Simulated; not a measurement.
# What r²SCAN and CCSD(T) cost for C2H7GeNSi

C2H7GeNSi (SMILES C#[C][GeH2][SiH2]N) has 12 atoms, and is taken here as neutral and with spin multiplicity 1. A run at the CCSD(T)/def2-SVP level (127 basis functions) finished in 9.0 s, on 2 threads of an AMD EPYC 9R45 (Zen 5). Every run below took under ten seconds.

Neighbour distances include: Ge–Si 2.40 Å, Ge–C 1.92 Å, Si–N 1.74 Å, C–C 1.22 Å. Single points, computed with an electronic-structure code. Hardware for each run: 2 threads of an AMD EPYC 9R45 (Zen 5).

| Method | Basis | Energy (hartree) | Correlation energy (hartree) | Wall time | Notes |
| --- | --- | --- | --- | --- | --- |
| MP2 | def2-TZVPP (281 functions) | −2499.49335 | −0.90028 | 4.8 s | 17 frozen orbitals |
| CCSD(T) | def2-SVP (127 functions) | −2498.88946 | −0.82361 | 9.0 s | 17 frozen orbitals |

No cost ratio is given, since the runs differ in settings.

Another geometry was used too. Neighbour distances include: Ge–Si 2.34 Å, Ge–C 1.91 Å, Si–N 1.72 Å, C–C 1.20 Å. Single point, computed with an electronic-structure code. Settings: def2-SVP (127 functions); no search from other starts. r²SCAN-D4 took 1.1 s on 2 threads of an AMD EPYC 9R45 (Zen 5). Result: energy −2501.05159 hartree, HOMO–LUMO gap 5.50 eV.

The CCSD(T)/def2-SVP run was launched with `dft run input.yaml --threads 2 --pin off --max-ram 5220MiB --events-out events.jsonl --progress --plain --runs-dir runs`.

Times are wall-clock times, each measured once on a shared host, where other jobs can slow it. The program was a development build of December 2026, and later builds may differ in speed. Unless noted, its times include a search for a lower state from other starts. Results belong to these settings; their convergence is not shown here.
